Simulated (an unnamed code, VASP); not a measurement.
# RhSbAs at 2 levels of theory: results, times and hardware

The system is a crystal of composition RhSbAs. A relaxation of cell and atoms at the r²SCAN+rVV10 level (12 atoms, 4×4×4 k mesh) needed 2.4 min in the unnamed code, on 4 threads of an Arm Neoverse V2.

Starting cell: 12 atoms, space group P2_1/c, edges of 6.342, 6.314 and 6.397 Å, angles of 90°, 115.1° and 90°, 19.34 Å³ per atom. Relaxation of cell and atoms, computed with the unnamed code. Settings: plane waves to 500 eV with PAW; a 4×4×4 k mesh; no spin polarisation. r²SCAN+rVV10 took 2.4 min on 4 threads of an Arm Neoverse V2. Result: relaxed volume 19.52 Å³/atom, gap 0.47 eV.

The cell is the same as at the start above. Single point with forces, stress and fields on a grid, run with VASP 6.6.1. Settings: plane waves to 500 eV with PAW (As, Rh_pv, Sb); a 4×4×4 k mesh; no spin polarisation; PBEsol. Result: gap 0.28 eV, pressure 0.1 GPa, largest force 0.035 eV/Å.

The r²SCAN+rVV10 run was launched with `dft run input.yaml --threads 4 --pin off --max-ram 4608MiB --backend cpu --events-out ev --progress --plain --runs-dir out`.

Times are wall-clock times, each measured once on a shared host, where other jobs can slow it. The unnamed code was a development build of December 2026, and later builds may differ in speed. Gaps are read on the k mesh, which can miss the band edges. Results belong to these settings; their convergence is not shown here.
